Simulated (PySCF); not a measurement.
# The cost of calculations on C10H15FN

C10H15FN (SMILES CCCc1cc(F)[n-]c1CCC) has 27 atoms, and is taken here with a charge of −1 and with spin multiplicity 1. An NMR calculation at the PBE0/pcSseg-1 level (279 basis functions) needed 47 s in PySCF, on 2 threads of an AMD EPYC 9R45 (Zen 5).

Neighbour distances: C–F 1.36 Å, C–N 1.32 to 1.37 Å, C–C 1.39 to 1.54 Å, C–H 1.09 to 1.11 Å. NMR calculations, run with PySCF 2.14.0 (with in-house routines). Settings: pcSseg-1 (279 functions); density fitting. Each run used 2 threads of an AMD EPYC 9R45 (Zen 5).
- PBE: 41 s; mean C shielding 116.2 ppm, mean H shielding 29.52 ppm, HOMO–LUMO gap 3.15 eV
- PBE0 (also field gradients, a triplet excitation and fields on a grid): 47 s; mean C shielding 120.8 ppm, mean H shielding 29.65 ppm, HOMO–LUMO gap 4.95 eV

No ratio is drawn from the two times, since the runs differ in settings.

Each time is the wall time of a single run on a host shared with other jobs, which makes it rough. Results belong to these settings; their convergence is not shown here.
